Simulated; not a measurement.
What PBE and CCSD(T) cost for C2H7ISi

C2H7ISi (SMILES CC[SiH2]I) has 11 atoms, and is taken here as neutral and with spin multiplicity 1. A run at the CCSD(T)/def2-TZVPP level (252 basis functions) needed 4.4 min, on 4 threads of an Arm Neoverse V1. Every run below took under five minutes.

Neighbour distances include: Si–I 2.45 Å, Si–C 1.87 Å, C–C 1.53 Å, Si–H 1.48 Å. Single points, run with an electronic-structure code. Settings: core potential. Each one ran with 4 threads of an Arm Neoverse V1.

Method     Basis                       Energy (hartree)  Correlation energy (hartree)  HOMO–LUMO gap (eV)  Dipole (D)  Wall time  Notes
PBE-D4     def2-TZVPP (252 functions)  −667.43542        –                             5.12                2.03        3.0 s      also forces
r²SCAN-D4  def2-TZVPP (252 functions)  −667.75111        –                             5.75                2.10        6.5 s      also forces
B3LYP-D4   def2-TZVPP (252 functions)  −667.84931        –                             6.64                2.06        6.0 s      also forces
PBE0-D4    def2-TZVPP (252 functions)  −667.50961        –                             7.10                –           3.8 s
ωB97X-V    def2-TZVPP (252 functions)  −667.63297        –                             11.37               –           10 s
B2PLYP     def2-TZVPP (252 functions)  −667.34214        –                             –                   –           7.0 s      11 frozen orbitals
MP2        def2-QZVPP (476 functions)  −666.69065        −1.18091                      –                   –           27 s       11 frozen orbitals
CCSD(T)    def2-TZVPP (252 functions)  −666.51611        −1.02039                      –                   –           4.4 min    11 frozen orbitals

At the same numerical settings on the same kind of machine, r²SCAN-D4/def2-TZVPP took about 2.2 times as long as PBE-D4/def2-TZVPP, and B3LYP-D4/def2-TZVPP about 2.0 times. No ratio to PBE-D4/def2-TZVPP is drawn for the other higher levels, since the runs differ in settings.

The CCSD(T)/def2-TZVPP run was launched with:
    dft run in.yaml --threads 4 --pin off --events-out ev --progress --plain --max-ram 10444MiB

Each time is the wall time of a single run on a host shared with other jobs, which makes it rough. The program was a development build of December 2026, and later builds may differ in speed. Unless noted, its times include a search for a lower state from other starts. The results hold for the settings shown, and need not be converged.
